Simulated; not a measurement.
# C2H9BFNSi: results and run times by method

C2H9BFNSi (SMILES CC([SiH3])B(N)F) has 15 atoms, and is taken here as neutral and with spin multiplicity 1. A geometry optimisation at the PBE0-D4/def2-SVP level (133 basis functions) took 56 s, on 2 threads of an Intel Xeon 6975P-C (Granite Rapids).

Neighbour distances at the start include: Si–C 1.87 Å, B–F 1.42 Å, C–C 1.51 Å, B–N 1.60 Å. Geometry optimisations, computed with an electronic-structure code.

| Method | Basis | Energy (hartree) | Dipole (D) | Wall time | Hardware | Notes |
| --- | --- | --- | --- | --- | --- | --- |
| revPBE | STO-3G (43 functions) | −543.77268 | 1.54 | 58 s | 1 thread, Arm Neoverse V2 | unrestricted |
| PBE0-D4 | def2-SVP (133 functions) | −549.99417 | 2.57 | 56 s | 2 threads, Intel Xeon 6975P-C (Granite Rapids) |  |

No cost ratio is given, since the runs differ in hardware and settings.

The PBE0-D4/def2-SVP run was launched with `dft run input.yaml --threads 2 --pin off --max-ram 3072MiB --backend cpu --events-out ev --progress --plain --runs-dir out`.

Times are wall-clock times, each measured once on a shared host, where other jobs can slow it. The program was a development build of December 2026, and later builds may differ in speed. Unless noted, its times include a search for a lower state from other starts. The results hold for the settings shown, and need not be converged.
